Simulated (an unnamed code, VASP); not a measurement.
# The cost of calculations on BaHCl

The system is a crystal of composition BaHCl. A run at the G₀W₀@HSE06 level (6 atoms, 4×4×2 k mesh) needed 44 s in the unnamed code, on one NVIDIA H100 GPU and 2 threads of an AMD EPYC 7R13 (Zen 3).

Cell: 6 atoms, space group P4/nmm, edges of 4.408, 4.408 and 7.202 Å, angles of 90°, 23.32 Å³ per atom. Single points, run with the unnamed code. Settings: no spin polarisation.

| Method | Basis | k mesh | Gap (eV) | Pressure (GPa) | Largest force (eV/Å) | Wall time | Hardware | Notes |
| --- | --- | --- | --- | --- | --- | --- | --- | --- |
| PBE | PAW, 420 eV | 4×4×4 | 3.28 | 0.5 | 0.375 | 2.5 s | 4 threads, Arm Neoverse N1 | also forces and stress |
| r²SCAN | PAW, 500 eV | 4×4×4 | 3.65 | 0.1 | 0.368 | 8.7 s | 1 thread, Arm Neoverse V2 | also forces and stress |
| HSE06 | PAW, 420 eV | 4×4×4 | 4.38 | 0.1 | 0.375 | 32 s | 1 × NVIDIA H100 + 2 threads, AMD EPYC 7R13 (Zen 3) | also forces, stress, bands on a path and fields on a grid |
| PBE0 | PAW, 420 eV | 4×4×4 | 5.11 | 0.1 | 0.371 | 36 s | 1 × NVIDIA H100 + 2 threads, AMD EPYC 7R13 (Zen 3) | also forces, stress and bands on a path |
| G₀W₀@HSE06 | PAW, 420 eV | 4×4×2 | 5.64 | – | – | 44 s | 1 × NVIDIA H100 + 2 threads, AMD EPYC 7R13 (Zen 3) | 317 empty bands; screening to 100 eV; contour deformation |
| G₀W₀@PBEsol | PAW, 420 eV | 4×4×2 | 5.17 | – | – | 22 s | 1 × NVIDIA H100 + 2 threads, AMD EPYC 7R13 (Zen 3) | 704 empty bands; screening to 170 eV; contour deformation |

No ratio to PBE is drawn for the higher levels, since the runs differ in hardware and settings. The gap is 1.10 eV wider with HSE06 than with PBE. The 5.64 eV of G₀W₀@HSE06 is a quasiparticle gap; its starting point has 4.38 eV.

The cell is the same as above. Single points, computed with VASP 6.6.1. Settings: no spin polarisation.

| Method | Basis | k mesh | Gap (eV) | Pressure (GPa) | Largest force (eV/Å) | Hardware | Notes |
| --- | --- | --- | --- | --- | --- | --- | --- |
| LDA | PAW (Ba_sv, Cl, H), 520 eV | 6×6×4 | 2.99 | −2.6 | 0.219 | 2 MPI ranks, Intel Xeon Platinum 8488C (Sapphire Rapids) | also forces, stress and bands on a path |
| r²SCAN | PAW (Ba_sv, Cl, H), 520 eV | 6×6×4 | 3.67 | 0.5 | 0.367 | 2 MPI ranks, Intel Xeon Platinum 8488C (Sapphire Rapids) | also forces, stress and bands on a path |
| HSE06 | PAW (Ba_sv, Cl, H), 520 eV | 4×4×2 | 4.40 | 0.6 | 0.376 | 4 MPI ranks, Intel Xeon 6975P-C (Granite Rapids) | PRECFOCK = Fast; also forces, stress and bands on a path |
| evGW₀@LDA | PAW (Ba_sv_GW, Cl_GW, H_GW), 500 eV | 4×4×2 | 5.44 | – | – | 4 MPI ranks, Intel Xeon Platinum 8375C (Ice Lake) | 435 bands; screening to 120 eV; 4 iterations; PRECFOCK = Fast |

The gap is 0.68 eV wider with r²SCAN than with LDA. The 5.44 eV of evGW₀@LDA is a quasiparticle gap; its starting point has 2.97 eV.

The starting cell is the same as above. Relaxations of cell and atoms, run with the unnamed code. Settings: a 6×6×4 k mesh; no spin polarisation.

| Method | Basis | Relaxed volume (Å³/atom) | Gap (eV) | Wall time | Hardware | Notes |
| --- | --- | --- | --- | --- | --- | --- |
| PBE | PAW, 420 eV | 23.62 | 3.46 | 29 s | 2 threads, Arm Neoverse V1 | also fields on a grid |
| r²SCAN | PAW, 500 eV | 23.35 | 3.79 | 2.1 min | 2 threads, Intel Xeon at 2.5 GHz (Skylake/Cascade Lake) |  |

No ratio is drawn from the two times, since the runs differ in hardware and settings.

The r²SCAN (unnamed code, relaxation) run was launched with `dft run input.yaml --threads 2 --pin off --max-ram 5632MiB --backend cpu --events-out ev --progress --plain --runs-dir out`.

Each time is the wall time of a single run on a shared host, where other jobs can slow it. Other jobs may have used the GPU too. The unnamed code was a development build of December 2026, and later builds may differ in speed. Gaps are read on the k mesh, which can miss the band edges. Results belong to these settings; their convergence is not shown here.
